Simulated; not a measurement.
# Ga37C3N36H9: results and run times by method

The system is a slab of composition Ga37C3N36H9. A run at the HSE06-D3(BJ) level (85 atoms, 1×1×1 k mesh) finished in 3.8 min, on 8 threads of an Intel Xeon Platinum 8259CL (Cascade Lake). Every run below took under five minutes.

Cell: 85 atoms, edges of 9.567, 10.370 and 21.944 Å, angles of 90°. Single points, computed with an electronic-structure code. Settings: a 1×1×1 k mesh; no spin polarisation.
- LDA (plane waves to 420 eV with PAW; also forces): 13 s on 8 threads of an Intel Xeon Platinum 8259CL (Cascade Lake); gap 0.73 eV, largest force 2.887 eV/Å
- PBE (plane waves to 420 eV with PAW; also forces): 14 s on 8 threads of an Intel Xeon Platinum 8259CL (Cascade Lake); gap 0.73 eV, largest force 2.425 eV/Å
- r²SCAN (plane waves to 500 eV with PAW; also forces): 48 s on 8 threads of an Intel Xeon Platinum 8259CL (Cascade Lake); gap 1.00 eV, largest force 2.851 eV/Å
- HSE06-D3(BJ) (plane waves to 420 eV with PAW): 3.8 min on 8 threads of an Intel Xeon Platinum 8259CL (Cascade Lake); gap 1.79 eV
- HSE06-D3(BJ) (plane waves to 420 eV with PAW): 16 s on one NVIDIA H100 GPU and 4 threads of an AMD EPYC 7R13 (Zen 3); gap 1.79 eV

No ratio to PBE is drawn for r²SCAN, HSE06-D3(BJ) (CPU) or HSE06-D3(BJ) (GPU), since the runs differ in hardware or settings. From PBE to HSE06-D3(BJ) (CPU) the gap goes from 0.73 to 1.79 eV. The forces show that the atoms are well away from equilibrium.

The HSE06-D3(BJ) (CPU) run was launched with `dft run input.yaml --threads 8 --pin off --max-ram 15360MiB --backend cpu --events-out ev --progress --plain --runs-dir out`.

Each time is the wall time of a single run on a host shared with other jobs, which makes it rough. Other jobs may have used the GPU too. The program was a development build of December 2026, and later builds may differ in speed. Gaps lie between the cell's highest filled and lowest empty level on the k mesh. Results belong to these settings; their convergence is not shown here.
